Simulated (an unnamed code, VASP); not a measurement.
# The cost of calculations on LuAsBr6

The system is a crystal of composition LuAsBr6. A relaxation of cell and atoms at the r²SCAN+rVV10 level (8 atoms, 4×4×4 k mesh) took 39 s in the unnamed code, on 4 threads of an Arm Neoverse V1.

Starting cell: 8 atoms, space group Fm-3m, edges of 7.530 Å, angles of 60°, 37.74 Å³ per atom. Relaxation of cell and atoms, run with the unnamed code. Settings: plane waves to 500 eV with PAW; a 4×4×4 k mesh; no spin polarisation. r²SCAN+rVV10 took 39 s on 4 threads of an Arm Neoverse V1. Result: relaxed volume 38.09 Å³/atom, gap 2.02 eV.

The cell is the same as at the start above. Single point with forces and stress, computed with VASP 6.6.1. Settings: plane waves to 600 eV with PAW (As, Br, Lu); a 4×4×4 k mesh; no spin polarisation; PBEsol. Result: gap 1.60 eV, pressure 0.1 GPa, largest force 0.017 eV/Å.

The r²SCAN+rVV10 run was launched with `dft run input.yaml --threads 4 --pin off --max-ram 4608MiB --backend cpu --events-out ev --progress --plain --runs-dir out`.

Each time is the wall time of a single run on a host shared with other jobs, which makes it rough. The times of the unnamed code are those of a development build of December 2026. Gaps are read on the k mesh, which can miss the band edges. Results belong to these settings; their convergence is not shown here.
